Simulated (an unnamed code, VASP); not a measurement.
# Timings for Cd6S6: r²SCAN

The system is an interface cell of composition Cd6S6. A relaxation of the atoms and part of the cell at the r²SCAN level (12 atoms, 9×9×2 k mesh) finished in 48 s in the unnamed code, on 4 threads of an Intel Xeon 6975P-C (Granite Rapids).

Starting cell: 12 atoms, edges of 4.157, 4.157 and 20.365 Å, angles of 90°, 90° and 120°. Relaxation of the atoms and part of the cell, run with the unnamed code. Further output: fields on a grid. Settings: plane waves to 500 eV with PAW (an earlier set); a 9×9×2 k mesh; no spin polarisation. r²SCAN took 48 s on 4 threads of an Intel Xeon 6975P-C (Granite Rapids). Result: gap 1.57 eV.

Another structure of this composition: 12 atoms, edges of 4.191, 4.191 and 20.527 Å, angles of 90°, 90° and 120°. Single point with forces and stress, computed with VASP 6.6.1. Settings: plane waves to 400 eV with PAW (Cd, S); a 9×9×2 k mesh; no spin polarisation. PBE result: gap 1.06 eV, largest force 0.005 eV/Å.

The r²SCAN run was launched with `dft run input.yaml --threads 4 --pin off --max-ram 10240MiB --backend cpu --events-out ev --progress --plain --runs-dir out`.

Times are wall-clock times, each measured once on a host shared with other jobs, which makes it rough. The unnamed code was a development build of December 2026, and later builds may differ in speed. Gaps lie between the cell's highest filled and lowest empty level on the k mesh. Results belong to these settings; their convergence is not shown here.
